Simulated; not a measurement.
# C2H6F at 12 levels of theory: results, times and hardware

C2H6F has 9 atoms, and is taken here as neutral and with spin multiplicity 2. A run at the CCSD(T)/def2-TZVPP level (177 basis functions) took 35 s, on 4 threads of an Intel Xeon Platinum 8559C (Emerald Rapids). Every run below took under a minute.

Neighbour distances: C–F 1.38 Å, C–H 1.08 to 1.09 Å. No bond of normal length joins CH3F and CH3, which come within 3.57 Å. The geometry need not be a minimum. Single points, run with an electronic-structure code. Settings: unrestricted. Hardware for each run: 4 threads of an Intel Xeon Platinum 8559C (Emerald Rapids).

| Method | Basis | Energy (hartree) | Correlation energy (hartree) | Wall time | Notes |
| --- | --- | --- | --- | --- | --- |
| LDA | def2-TZVPP (177 functions) | −178.21441 | – | 0.40 s |  |
| PBE-D4 | def2-TZVPP (177 functions) | −179.43850 | – | 0.70 s |  |
| B97M-V | def2-TZVPP (177 functions) | −179.61491 | – | 1.9 s |  |
| r²SCAN-D4 | def2-TZVPP (177 functions) | −179.56156 | – | 1.1 s |  |
| HF | STO-3G (21 functions) | −176.24500 | – | 0.10 s |  |
| B3LYP-D4 | def2-TZVPP (177 functions) | −179.67064 | – | 0.90 s |  |
| PBE0-D4 | def2-TZVPP (177 functions) | −179.45626 | – | 0.95 s |  |
| ωB97M-V | def2-TZVPP (177 functions) | −179.56653 | – | 2.7 s |  |
| B2PLYP | def2-TZVPP (177 functions) | −179.52084 | – | 1.3 s | 3 frozen orbitals |
| MP2 | def2-QZVPP (351 functions) | −179.32567 | −0.63683 | 4.6 s | 3 frozen orbitals |
| RPA@PBE | def2-TZVPP (177 functions) | −179.64250 | −0.99172 | 1.4 s | 3 frozen orbitals |
| CCSD(T) | def2-TZVPP (177 functions) | −179.32566 | −0.64549 | 35 s | 3 frozen orbitals |

No ratio to PBE-D4/def2-TZVPP is drawn for the higher levels, because of different settings or searches for a lower state.

The CCSD(T)/def2-TZVPP run was launched with `dft run in.yaml --threads 4 --pin off --events-out ev --progress --plain --max-ram 9574MiB`.

Each time is the wall time of a single run on a shared host, where other jobs can slow it. The program was a development build of December 2026, and later builds may differ in speed. Unless noted, its times include a search for a lower state from other starts. The results hold for the settings shown, and need not be converged.
